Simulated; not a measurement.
The cost of calculations on C2H8AlSi

C2H8AlSi (SMILES [CH3][Al]([CH3])[SiH2+]) has 12 atoms, and is taken here with a charge of +1 and with spin multiplicity 1. A run at the r²SCAN-D4/def2-SVP level (104 basis functions) finished in 1.7 s, on 2 threads of an Arm Neoverse V1. Every run below took under ten seconds.

Neighbour distances: Al–Si 2.55 Å, Al–C 1.97 Å, Si–H 1.48 Å, C–H 1.10 Å. Single points, run with an electronic-structure code. Hardware for each run: 2 threads of an Arm Neoverse V1.

Method     Basis                     Energy (hartree)  Wall time  Notes
r²SCAN-D4  def2-SVP (104 functions)  −612.30265        1.7 s      no search from other starts
HF         STO-3G (36 functions)     −603.93989        0.14 s

No cost ratio is given, since the runs differ in settings.

The r²SCAN-D4/def2-SVP run was launched with:
    dft run input.yaml --threads 2 --pin off --max-ram 4350MiB --events-out events.jsonl --progress --plain --runs-dir runs

Times are wall-clock times, each measured once on a shared host, where other jobs can slow it. The times of the program are those of a development build of December 2026. Unless noted, its times include a search for a lower state from other starts. The results hold for the settings shown, and need not be converged.
